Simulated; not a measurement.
# Zn18S17Br: results and run times by method

The system is a supercell of composition Zn18S17Br. A run at the r²SCAN level (36 atoms, 3×3×1 k mesh) needed 8.1 min, on 4 threads of an Arm Neoverse V1. Every run below took under ten minutes.

Starting cell: 36 atoms, edges of 6.603, 6.603 and 18.690 Å, angles of 90°, 90° and 120°, 19.60 Å³ per atom. Relaxation of the atoms, run with an electronic-structure code. Further output: populations, fields on a grid and field gradients. Settings: plane waves to 420 eV with PAW; a 3×3×1 k mesh; spin-polarised. PBE took 5.8 min on 4 threads of an Arm Neoverse V1. Result: no gap.

Cell: 36 atoms, edges of 6.603, 6.603 and 18.690 Å, angles of 90°, 90° and 120°, 19.60 Å³ per atom. Its atoms' positions may differ from those above. Single point with forces, stress, populations and field gradients, run with an electronic-structure code. Settings: plane waves to 500 eV with PAW; a 3×3×1 k mesh; spin-polarised. r²SCAN took 8.1 min on 4 threads of an Arm Neoverse V1. Result: no gap, pressure 1.8 GPa, largest force 0.098 eV/Å, net moment 0.24 μB.

The r²SCAN run was launched with `dft run input.yaml --threads 4 --pin off --max-ram 10240MiB --backend cpu --events-out ev --progress --plain --runs-dir out`.

Times are wall-clock times, each measured once on a shared host, where other jobs can slow it. The program was a development build of December 2026, and later builds may differ in speed. With spin, its times can include a search for a lower state. Some runs may not have reached the lowest state. Results belong to these settings; their convergence is not shown here.
